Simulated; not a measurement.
# BGePH at 11 levels of theory: results, times and hardware

BGePH has 4 atoms, and is taken here as neutral and with spin multiplicity 4, which need not be its ground state. A run at the CCSDT(Q)/cc-pVTZ level (121 basis functions) took 77 s, on one NVIDIA H100 GPU and 2 threads of an AMD EPYC 7R13 (Zen 3). Every run below took under five minutes.

Neighbour distances: Ge–P 2.04 Å, B–Ge 1.91 Å, B–H 1.18 Å. Single points, run with an electronic-structure code.

| Method | Basis | Energy (hartree) | Correlation energy (hartree) | Wall time | Hardware | Notes |
| --- | --- | --- | --- | --- | --- | --- |
| PBE | cc-pVTZ (121 functions) | −2443.18784 | – | 8.0 s | 1 × NVIDIA H100 + 2 threads, AMD EPYC 7R13 (Zen 3) | unrestricted |
| r²SCAN | cc-pVTZ (121 functions) | −2443.65218 | – | 10 s | 1 × NVIDIA H100 + 2 threads, AMD EPYC 7R13 (Zen 3) | unrestricted |
| HF | cc-pVTZ (121 functions) | −2441.29564 | – | 21 s | 1 thread, AMD EPYC 7R13 (Zen 3) | unrestricted |
| B3LYP | cc-pVTZ (121 functions) | −2443.76379 | – | 14 s | 1 × NVIDIA H100 + 2 threads, AMD EPYC 7R13 (Zen 3) | unrestricted |
| PBE0 | cc-pVTZ (121 functions) | −2443.27197 | – | 12 s | 1 × NVIDIA H100 + 2 threads, AMD EPYC 7R13 (Zen 3) | unrestricted |
| ωB97M-V | cc-pVTZ (121 functions) | −2443.54096 | – | 20 s | 1 × NVIDIA H100 + 2 threads, AMD EPYC 7R13 (Zen 3) | unrestricted |
| B2PLYP | cc-pVTZ (121 functions) | −2443.13035 | – | 8.0 s | 1 × NVIDIA H100 + 2 threads, AMD EPYC 7R13 (Zen 3) | 20 frozen orbitals; unrestricted |
| MP2 | 6-31G* (71 functions) | −2441.13313 | −0.21884 | 14 s | 1 thread, Arm Neoverse V1 | 20 frozen orbitals; restricted open-shell |
| RPA@PBE | cc-pVTZ (121 functions) | −2441.79277 | −0.54347 | 9.5 s | 1 × NVIDIA H100 + 2 threads, AMD EPYC 7R13 (Zen 3) | 20 frozen orbitals; unrestricted |
| CCSD(T) | cc-pVTZ (121 functions) | −2441.62679 | −0.33112 | 30 s | 1 × NVIDIA H100 + 2 threads, AMD EPYC 7R13 (Zen 3) | 20 frozen orbitals; unrestricted |
| CCSDT(Q) | cc-pVTZ (121 functions) | −2441.63087 | −0.33520 | 77 s | 1 × NVIDIA H100 + 2 threads, AMD EPYC 7R13 (Zen 3) | 20 frozen orbitals; unrestricted |

No ratio to PBE/cc-pVTZ is drawn for the higher levels, because of different hardware or settings or searches for a lower state. ⟨S²⟩ of the unrestricted determinant reaches 3.92, against 3.75 for a pure spin state. CCSDT(Q)/cc-pVTZ lies 4.08 millihartree below CCSD(T)/cc-pVTZ.

The CCSDT(Q)/cc-pVTZ run was launched with `dft run in.yaml --threads 2 --pin off --events-out ev --progress --plain --max-ram 24576MiB --backend cuda --devices 0, --max-vram 18GiB`.

Times are wall-clock times, each measured once on a shared host, where other jobs can slow it. Other jobs may have used the GPU too. The program was a development build of December 2026, and later builds may differ in speed. Unless noted, its times include a search for a lower state from other starts. The results hold for the settings shown, and need not be converged.
